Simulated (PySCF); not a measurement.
# C7H9N: results and run times by method

C7H9N (SMILES C=C(C)C(C#N)=CC) has 17 atoms, and is taken here as neutral and with spin multiplicity 1. An NMR calculation at the PBE0/pcSseg-1 level (181 basis functions) took 31 s in PySCF, on 1 thread of an Intel Xeon Platinum 8488C (Sapphire Rapids). Every run below took under a minute.

Neighbour distances: C–N 1.15 Å, C–C 1.33 to 1.50 Å, C–H 1.08 to 1.09 Å. NMR calculations, computed with PySCF 2.14.0 (with in-house routines). Settings: density fitting.
- LDA (def2-SVP, 157 functions; continuum solvent, dimethylsulfoxide): 9.7 s on 1 thread of an Intel Xeon Platinum 8488C (Sapphire Rapids); mean C shielding 95.3 ppm, mean H shielding 27.89 ppm, HOMO–LUMO gap 3.64 eV
- B97-D (pcSseg-1, 181 functions; also field gradients and a triplet excitation): 34 s on 1 thread of an Arm Neoverse V2; mean C shielding 84.1 ppm, mean H shielding 28.43 ppm, HOMO–LUMO gap 3.72 eV
- PBE0 (pcSseg-1, 181 functions; also field gradients and fields on a grid): 31 s on 1 thread of an Intel Xeon Platinum 8488C (Sapphire Rapids); mean C shielding 85.4 ppm, mean H shielding 28.25 ppm, HOMO–LUMO gap 5.57 eV

No ratio to LDA/def2-SVP is drawn for PBE0/pcSseg-1, since the runs differ in settings.

Times are wall-clock times, each measured once on a host shared with other jobs, which makes it rough. The results hold for the settings shown, and need not be converged.
